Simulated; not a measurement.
# CdH2SO at 2 levels of theory: results, times and hardware

CdH2SO has 5 atoms, and is taken here as neutral and with spin multiplicity 3, which need not be its ground state. A run at the r²SCAN-D4/def2-SVP level (73 basis functions) needed 3.3 s, on 2 threads of an Arm Neoverse V1. Every run below took under ten seconds.

Neighbour distances: Cd–O 2.49 Å, S–O 1.51 Å, Cd–H 2.13 Å, S–H 1.38 Å. Single points, computed with an electronic-structure code. Settings: unrestricted. Each one ran with 2 threads of an Arm Neoverse V1.

| Method | Basis | Energy (hartree) | Wall time | Notes |
| --- | --- | --- | --- | --- |
| r²SCAN-D4 | def2-SVP (73 functions) | −642.02975 | 3.3 s | no search from other starts; core potential |
| HF | STO-3G (43 functions) | −5879.57967 | 0.83 s |  |

No ratio is drawn from the two times, since the runs differ in settings.

The r²SCAN-D4/def2-SVP run was launched with `dft run input.yaml --threads 2 --pin off --max-ram 5220MiB --events-out events.jsonl --progress --plain --runs-dir runs`.

Times are wall-clock times, each measured once on a shared host, where other jobs can slow it. The times of the program are those of a development build of December 2026. Unless noted, its times include a search for a lower state from other starts. The results hold for the settings shown, and need not be converged.
